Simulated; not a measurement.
# C3H4Li: results and run times by method

C3H4Li (SMILES [Li][C]=CC) has 8 atoms, and is taken here as neutral and with spin multiplicity 2. A run at the r²SCAN-D4/def2-SVP level (71 basis functions) needed 7.2 s, on 1 thread of an Intel Xeon at 2.5 GHz (Skylake/Cascade Lake). Every run below took under ten seconds.

Neighbour distances: C–C 1.30 to 1.52 Å, Li–C 1.84 Å, C–H 1.09 to 1.10 Å. Single points, run with an electronic-structure code. Settings: unrestricted. Each one ran with 1 thread of an Intel Xeon at 2.5 GHz (Skylake/Cascade Lake).

| Method | Basis | Energy (hartree) | Wall time | Notes |
| --- | --- | --- | --- | --- |
| r²SCAN-D4 | def2-SVP (71 functions) | −123.97263 | 7.2 s | no search from other starts |
| HF | STO-3G (24 functions) | −121.77176 | 1.1 s |  |

No cost ratio is given, since the runs differ in settings. ⟨S²⟩ of the unrestricted determinant reaches 1.06, against 0.75 for a pure spin state.

The r²SCAN-D4/def2-SVP run was launched with `dft run input.yaml --threads 1 --pin off --max-ram 2610MiB --events-out events.jsonl --progress --plain --runs-dir runs`.

Each time is the wall time of a single run on a host shared with other jobs, which makes it rough. The program was a development build of December 2026, and later builds may differ in speed. Unless noted, its times include a search for a lower state from other starts. Results belong to these settings; their convergence is not shown here.
